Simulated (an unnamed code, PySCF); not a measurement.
C6H6ClNO at 5 levels of theory: results, times and hardware

C6H6ClNO (SMILES C=Cc1oc(Cl)nc1C) has 15 atoms, and is taken here as neutral and with spin multiplicity 1. A run at the CCSD(T)/def2-SVP level (160 basis functions) took 64 s in the unnamed code, on 4 threads of an Arm Neoverse V1.

Neighbour distances include: C–Cl 1.68 Å, C–O 1.34 to 1.37 Å, C–N 1.29 to 1.37 Å, C–C 1.33 to 1.48 Å. NMR calculations with field gradients, run with PySCF 2.14.0 (with in-house routines). Settings: density fitting.

Method  Basis                     Mean C shielding (ppm)  Mean H shielding (ppm)  HOMO–LUMO gap (eV)  Notes
PW91    pcseg-1 (160 functions)   74.9                    27.49                   3.36                continuum solvent, tetrahydrofuran; also a triplet excitation
PBE0    pcSseg-1 (190 functions)  67.9                    27.49                   5.14

Another geometry was used too. Neighbour distances include: C–Cl 1.69 Å, C–O 1.33 to 1.37 Å, C–N 1.29 to 1.38 Å, C–C 1.34 to 1.49 Å. Single points, run with the unnamed code. Each one ran with 4 threads of an Arm Neoverse V1.

Method   Basis                       Energy (hartree)  Correlation energy (hartree)  Wall time  Notes
MP2      def2-TZVPP (374 functions)  −821.19500        −1.57305                      16 s       13 frozen orbitals
CCSD(T)  def2-SVP (160 functions)    −820.42507        −1.37071                      64 s       13 frozen orbitals

No ratio is drawn from the two times, since the runs differ in settings.

Another geometry was used too. Neighbour distances include: C–Cl 1.68 Å, C–O 1.33 to 1.37 Å, C–N 1.29 to 1.37 Å, C–C 1.33 to 1.48 Å. Single point, run with the unnamed code. Settings: def2-SVP (160 functions); no search from other starts. r²SCAN-D4 took 2.5 s on 4 threads of an Arm Neoverse V1. Result: energy −821.75237 hartree.

The CCSD(T)/def2-SVP run was launched with:
    dft run input.yaml --threads 4 --pin off --max-ram 7830MiB --events-out events.jsonl --progress --plain --runs-dir runs

Each time is the wall time of a single run on a host shared with other jobs, which makes it rough. The times of the unnamed code are those of a development build of December 2026. Unless noted, its times include a search for a lower state from other starts. The results hold for the settings shown, and need not be converged.
